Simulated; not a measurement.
# How long does CCSD(T) take for CH3NSSi?

CH3NSSi has 7 atoms, and is taken here as neutral and with spin multiplicity 1. A run at the CCSD(T)/def2-TZVPP level (188 basis functions) finished in 15 s, on 2 threads of an AMD EPYC 9B45 (Zen 5). Every run below took under a minute.

Neighbour distances include: C–S 1.76 Å, Si–N 1.67 Å, C–N 1.25 Å, S–H 1.34 Å. Single points, run with an electronic-structure code. Settings: def2-TZVPP (188 functions). Each one ran with 2 threads of an AMD EPYC 9B45 (Zen 5).
- PBE-D4: 0.85 s; energy −781.94071 hartree
- r²SCAN-D4: 1.4 s; energy −782.25553 hartree
- B3LYP-D4: 1.0 s; energy −782.41541 hartree
- PBE0-D4: 1.1 s; energy −781.99379 hartree, HOMO–LUMO gap 4.60 eV
- ωB97M-V: 2.8 s; energy −782.28568 hartree
- CCSD(T) (12 frozen orbitals): 15 s; energy −781.24703 hartree, correlation energy −0.70908 hartree

At the same numerical settings on the same kind of machine, ωB97M-V took about 1.9 times as long as r²SCAN-D4, and CCSD(T) about 10 times.

The CCSD(T) run was launched with `dft run in.yaml --threads 2 --pin off --events-out ev --progress --plain --max-ram 4352MiB`.

Each time is the wall time of a single run on a shared host, where other jobs can slow it. The program was a development build of December 2026, and later builds may differ in speed. Unless noted, its times include a search for a lower state from other starts. Results belong to these settings; their convergence is not shown here.
